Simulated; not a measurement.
C2H5BO2: results and run times by method

C2H5BO2 (SMILES CB(O)C=O) has 10 atoms, and is taken here as neutral and with spin multiplicity 1. A run at the CCSD(T)/def2-TZVPP level (225 basis functions) finished in 2.8 min, on 2 threads of an Arm Neoverse V2.

Neighbour distances include: C–O 1.21 Å, B–O 1.34 Å, B–C 1.56 to 1.62 Å, O–H 0.97 Å. Single points, run with an electronic-structure code. Each one ran with 2 threads of an Arm Neoverse V2.

Method     Basis                       Energy (hartree)  Correlation energy (hartree)  HOMO–LUMO gap (eV)  Dipole (D)  Wall time  Notes
BLYP-D4    def2-TZVPP (225 functions)  −254.61235        –                             2.60                –           2.6 s
revPBE-D4  def2-TZVPP (225 functions)  −254.61024        –                             2.56                –           2.3 s
B97M-V     def2-TZVPP (225 functions)  −254.63622        –                             3.21                –           12 s
r²SCAN-D4  def2-TZVPP (225 functions)  −254.52996        –                             2.97                1.67        6.0 s      also forces
HSE06-D4   def2-TZVPP (225 functions)  −254.36606        –                             4.37                –           3.6 s
PBE0-D4    def2-TZVPP (225 functions)  −254.37956        –                             5.17                –           3.3 s
ωB97X-V    def2-TZVPP (225 functions)  −254.58871        –                             10.00               –           9.5 s
B2PLYP     def2-TZVPP (225 functions)  −254.47690        –                             –                   –           7.0 s      5 frozen orbitals
MP2        def2-QZVPP (435 functions)  −254.18461        −0.96124                      –                   –           28 s       5 frozen orbitals
RPA@PBE    def2-TZVPP (225 functions)  −254.58660        −1.42854                      –                   –           7.0 s      5 frozen orbitals
CCSD(T)    def2-TZVPP (225 functions)  −254.17245        −0.96075                      –                   –           2.8 min    5 frozen orbitals

At the same numerical settings on the same kind of machine, B2PLYP/def2-TZVPP took about 2.7 times as long as BLYP-D4/def2-TZVPP, RPA@PBE/def2-TZVPP about 2.7 times and CCSD(T)/def2-TZVPP about 66 times. No ratio to BLYP-D4/def2-TZVPP is drawn for r²SCAN-D4/def2-TZVPP or MP2/def2-QZVPP, since the runs differ in settings.

The CCSD(T)/def2-TZVPP run was launched with:
    dft run in.yaml --threads 2 --pin off --events-out ev --progress --plain --max-ram 4352MiB

Times are wall-clock times, each measured once on a host shared with other jobs, which makes it rough. The times of the program are those of a development build of December 2026. Unless noted, its times include a search for a lower state from other starts. The results hold for the settings shown, and need not be converged.
